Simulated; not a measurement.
# The cost of calculations on CHBN

CHBN has 4 atoms, and is taken here as neutral and with spin multiplicity 4, which need not be its ground state. A run at the CCSDT(Q)/cc-pVDZ level (47 basis functions) finished in 2.0 min, on 1 thread of an AMD EPYC. Every run below took under five minutes.

Neighbour distances: C–N 1.25 Å, B–N 1.28 Å, B–H 1.17 Å. Single points, run with an electronic-structure code. Settings: cc-pVDZ (47 functions); unrestricted. Each one ran with 1 thread of an AMD EPYC.

| Method | Energy (hartree) | Correlation energy (hartree) | Dipole (D) | Wall time | Notes |
| --- | --- | --- | --- | --- | --- |
| LDA | −116.98615 | – | – | 0.85 s |  |
| PBE | −117.93219 | – | – | 1.8 s |  |
| r²SCAN | −118.02912 | – | 0.12 | 3.4 s | also forces |
| HF | −117.42712 | – | – | 0.64 s |  |
| B3LYP | −118.08565 | – | – | 2.1 s |  |
| ωB97M-V | −118.03182 | – | 0.26 | 7.5 s | also forces |
| ωB97X-V | −118.03274 | – | – | 7.0 s |  |
| B2PLYP | −117.95877 | – | – | 2.8 s | 3 frozen orbitals |
| RPA@PBE | −117.88826 | −0.49579 | – | 3.9 s | 3 frozen orbitals |
| CCSD(T) | −117.74961 | −0.32249 | – | 13 s | 3 frozen orbitals; also forces |
| CCSDT(Q) | −117.75218 | −0.32506 | – | 2.0 min | 3 frozen orbitals |

No ratio to PBE is drawn for the higher levels, because of different settings or searches for a lower state. ⟨S²⟩ of the unrestricted determinant reaches 3.92, against 3.75 for a pure spin state. CCSDT(Q) lies 2.57 millihartree below CCSD(T).

Another geometry was used too. Neighbour distances: C–N 1.30 Å, B–N 1.29 Å, B–H 1.15 Å. The geometry need not be a minimum. Single points, run with an electronic-structure code. Each one ran with 1 thread of an AMD EPYC.

| Method | Basis | Energy (hartree) | Wall time | Notes |
| --- | --- | --- | --- | --- |
| PBE | cc-pVDZ (47 functions) | −117.93096 | 1.9 s | unrestricted |
| MRCISD+Q(5,6) | 6-31G (29 functions) | −117.59085 | 3.0 s | frozen core; restricted open-shell |

No ratio is drawn from the two times, since the runs differ in settings.

The CCSDT(Q)/cc-pVDZ run was launched with `dft run in.yaml --threads 1 --pin off --events-out ev --progress --plain --max-ram 2393MiB`.

Each time is the wall time of a single run on a shared host, where other jobs can slow it. The times of the program are those of a development build of December 2026. Unless noted, its times include a search for a lower state from other starts. Results belong to these settings; their convergence is not shown here.
